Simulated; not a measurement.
# The cost of calculations on C3H9F3NSi

C3H9F3NSi has 17 atoms, and is taken here as neutral and with spin multiplicity 2. A run at the CCSD(T)/def2-TZVPP level (385 basis functions) needed 80 s, on one NVIDIA H100 GPU and 4 threads of an AMD EPYC 7R13 (Zen 3).

Neighbour distances include: Si–N 1.73 Å, C–F 1.33 Å, C–N 1.41 to 1.45 Å, Si–H 1.48 to 1.49 Å. No bond of normal length joins C2H9NSi and CF3, which come within 1.55 Å. The geometry comes from a search for a transition state. Single points, computed with an electronic-structure code. Settings: unrestricted.

| Method | Basis | Energy (hartree) | Correlation energy (hartree) | Wall time | Hardware | Notes |
| --- | --- | --- | --- | --- | --- | --- |
| BLYP-D4 | def2-TZVPP (385 functions) | −763.56638 | – | 3.1 s | 1 × NVIDIA H100 + 4 threads, AMD EPYC 7R13 (Zen 3) |  |
| PBE-D4 | def2-TZVPP (385 functions) | −762.99855 | – | 3.8 s | 1 × NVIDIA H100 + 4 threads, AMD EPYC 7R13 (Zen 3) |  |
| B97M-V | def2-TZVPP (385 functions) | −763.45120 | – | 4.8 s | 1 × NVIDIA H100 + 4 threads, AMD EPYC 7R13 (Zen 3) |  |
| r²SCAN-D4 | def2-TZVPP (385 functions) | −763.40028 | – | 5.5 s | 1 × NVIDIA H100 + 4 threads, AMD EPYC 7R13 (Zen 3) |  |
| HF | STO-3G (53 functions) | −750.83924 | – | 0.50 s | 4 threads, AMD EPYC 7R13 (Zen 3) |  |
| B3LYP-D4 | def2-TZVPP (385 functions) | −763.69408 | – | 4.9 s | 1 × NVIDIA H100 + 4 threads, AMD EPYC 7R13 (Zen 3) |  |
| PBE0-D4 | def2-TZVPP (385 functions) | −763.03852 | – | 4.0 s | 1 × NVIDIA H100 + 4 threads, AMD EPYC 7R13 (Zen 3) |  |
| ωB97M-V | def2-TZVPP (385 functions) | −763.45535 | – | 9.5 s | 1 × NVIDIA H100 + 4 threads, AMD EPYC 7R13 (Zen 3) |  |
| PBE-QIDH | def2-TZVPP (385 functions) | −762.87662 | – | 9.0 s | 1 × NVIDIA H100 + 4 threads, AMD EPYC 7R13 (Zen 3) | 12 frozen orbitals |
| MP2 | def2-QZVPP (739 functions) | −762.41988 | −1.71757 | 7.0 s | 1 × NVIDIA H100 + 4 threads, AMD EPYC 7R13 (Zen 3) | 12 frozen orbitals |
| RPA@PBE | def2-TZVPP (385 functions) | −763.11668 | −2.56024 | 8.0 s | 1 × NVIDIA H100 + 4 threads, AMD EPYC 7R13 (Zen 3) | 12 frozen orbitals |
| CCSD(T) | def2-TZVPP (385 functions) | −762.37608 | −1.70416 | 80 s | 1 × NVIDIA H100 + 4 threads, AMD EPYC 7R13 (Zen 3) | 12 frozen orbitals |

No ratio to PBE-D4/def2-TZVPP is drawn for the higher levels, because of different settings or searches for a lower state.

The CCSD(T)/def2-TZVPP run was launched with `dft run in.yaml --threads 4 --pin off --events-out ev --progress --plain --max-ram 66560MiB --backend cuda --devices 0, --max-vram 37GiB`.

Times are wall-clock times, each measured once on a shared host, where other jobs can slow it. Other jobs may have used the GPU too. The program was a development build of December 2026, and later builds may differ in speed. Unless noted, its times include a search for a lower state from other starts. Results belong to these settings; their convergence is not shown here.
